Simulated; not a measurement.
# BeB31P32: results and run times by method

The system is a supercell of composition BeB31P32. A run at the HSE06 level (64 atoms, 1×1×1 shifted k mesh) needed 15 s, on one NVIDIA GB200 GPU and 8 threads of an Arm Neoverse V2.

Cell: 64 atoms, edges of 9.040 Å, angles of 90°, 11.54 Å³ per atom. Single point with forces, populations and analysis of states, run with an electronic-structure code. Settings: plane waves to 420 eV with PAW; a 1×1×1 shifted k mesh; spin-polarised; symmetry off. HSE06 took 15 s on one NVIDIA GB200 GPU and 8 threads of an Arm Neoverse V2. Result: largest force 0.181 eV/Å.

At one k point in this cell, the results of HSE06 may be off.

Starting cell: 64 atoms, edges of 9.040 Å, angles of 90°, 11.54 Å³ per atom. Its atoms' positions may differ from those above. Relaxation of the atoms, run with an electronic-structure code. Further output: populations. Settings: plane waves to 420 eV with PAW; a 1×1×1 shifted k mesh; spin-polarised; symmetry off. PBEsol took 3.7 s on one NVIDIA GB200 GPU and 8 threads of an Arm Neoverse V2. Result: gap 0.08 eV, net moment 0.97 μB.

The HSE06 run was launched with `dft run in.yaml --threads 8 --pin off --max-ram 118750MiB --runs-dir r --events-out ev --progress --plain --backend cuda --devices 0, --max-vram 170GiB`.

Times are wall-clock times, each measured once on a shared host, where other jobs can slow it. Other jobs may have used the GPU too. The times of the program are those of a development build of December 2026. With spin, its times can include a search for a lower state. Gaps lie between the cell's highest filled and lowest empty level on the k mesh. Results belong to these settings; their convergence is not shown here.
